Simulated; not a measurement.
How long does r²SCAN take for ZrNi?

The system is a crystal of composition ZrNi. A run at the r²SCAN level (4 atoms, 12×10×8 k mesh) took 3.7 min, on 1 thread of an Intel Xeon Platinum 8488C (Sapphire Rapids). Every run below took under five minutes.

Cell: 4 atoms, space group Cmcm, edges of 3.304, 4.071 and 5.263 Å, angles of 90°, 108.3° and 90°, 16.80 Å³ per atom. Single points with forces, stress, bands on a path, DOS, Bader charges, populations and fields on a grid, run with an electronic-structure code. Settings: a 12×10×8 k mesh; no spin polarisation. Each run used 1 thread of an Intel Xeon Platinum 8488C (Sapphire Rapids).

Method  Basis        Gap (eV)  Pressure (GPa)  Largest force (eV/Å)  Wall time
PBE     PAW, 420 eV  none      0.0             0.001                 1.9 min
r²SCAN  PAW, 500 eV  none      −2.4            0.124                 3.7 min

No cost ratio is given, since the runs differ in settings.

The r²SCAN run was launched with:
    dft run input.yaml --threads 1 --pin off --max-ram 2560MiB --backend cpu --events-out ev --progress --plain --runs-dir out

Each time is the wall time of a single run on a shared host, where other jobs can slow it. The times of the program are those of a development build of December 2026. The results hold for the settings shown, and need not be converged.
